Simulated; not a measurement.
# Cd3Zn13Se16: results and run times by method

The system is a periodic cell of composition Cd3Zn13Se16. A run at the HSE06 level (96 atoms, 1×1×1 shifted k mesh) took 3.1 min, on one NVIDIA GB300 GPU and 8 threads of an Arm Neoverse V2. Every run below took under five minutes.

Cell: 96 atoms, space group P1, edges of 12.101, 13.979 and 13.255 Å, angles of 90°, 23.35 Å³ per atom. Single point with forces, populations and analysis of states, run with an electronic-structure code. Settings: plane waves to 420 eV with PAW; a 1×1×1 shifted k mesh; no spin polarisation; symmetry off. HSE06 took 3.1 min on one NVIDIA GB300 GPU and 8 threads of an Arm Neoverse V2. Result: gap 3.29 eV, largest force 0.056 eV/Å.

Starting cell: 96 atoms, space group P1, edges of 12.115, 13.990 and 13.250 Å, angles of 90°, 23.39 Å³ per atom. Relaxation of the atoms and part of the cell, run with an electronic-structure code. Further output: populations. Settings: plane waves to 420 eV with PAW; a 1×1×1 shifted k mesh; no spin polarisation; symmetry off. PBEsol took 18 s on one NVIDIA GB300 GPU and 8 threads of an Arm Neoverse V2. Result: relaxed volume 23.35 Å³/atom, gap 2.16 eV.

The HSE06 run was launched with `dft run in.yaml --threads 8 --pin off --max-ram 118750MiB --runs-dir r --events-out ev --progress --plain --backend cuda --devices 0,`.

Each time is the wall time of a single run on a host shared with other jobs, which makes it rough. Other jobs may have used the GPU too. The program was a development build of December 2026, and later builds may differ in speed. Gaps are read on the k mesh, which can miss the band edges. Results belong to these settings; their convergence is not shown here.
